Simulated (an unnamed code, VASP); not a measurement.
# The cost of calculations on InAl11As11P

The system is an interface cell of composition InAl11As11P. A run at the HSE06 level (24 atoms, 4×4×1 k mesh) needed 29 s in the unnamed code, on one NVIDIA GB300 GPU and 8 threads of an Arm Neoverse V2.

Cell: 24 atoms, edges of 4.156, 4.156 and 32.918 Å, angles of 90°. Single points with forces, populations and analysis of states, run with the unnamed code. Settings: a 4×4×1 k mesh; no spin polarisation. Each run used one NVIDIA GB300 GPU and 8 threads of an Arm Neoverse V2.

| Method | Basis | Gap (eV) | Largest force (eV/Å) | Wall time |
| --- | --- | --- | --- | --- |
| r²SCAN | PAW, 500 eV | 1.47 | 0.077 | 3.7 s |
| HSE06 | PAW, 420 eV | 1.75 | 0.033 | 29 s |

No ratio is drawn from the two times, since the runs differ in settings.

Another structure of this composition: 24 atoms, edges of 4.156, 4.156 and 33.305 Å, angles of 90°. Single point with forces, stress and fields on a grid, run with VASP 6.6.1. Settings: plane waves to 400 eV with PAW (Al, As, In_d, P); a 6×6×1 k mesh; no spin polarisation; PBEsol with 1 MPI rank on an Intel Xeon. Result: gap 1.05 eV, largest force 1.443 eV/Å.

The forces show that the atoms are well away from equilibrium.

Times are wall-clock times, each measured once on a host shared with other jobs, which makes it rough. Other jobs may have used the GPU too. The unnamed code was a development build of December 2026, and later builds may differ in speed. Gaps lie between the cell's highest filled and lowest empty level on the k mesh. The results hold for the settings shown, and need not be converged.
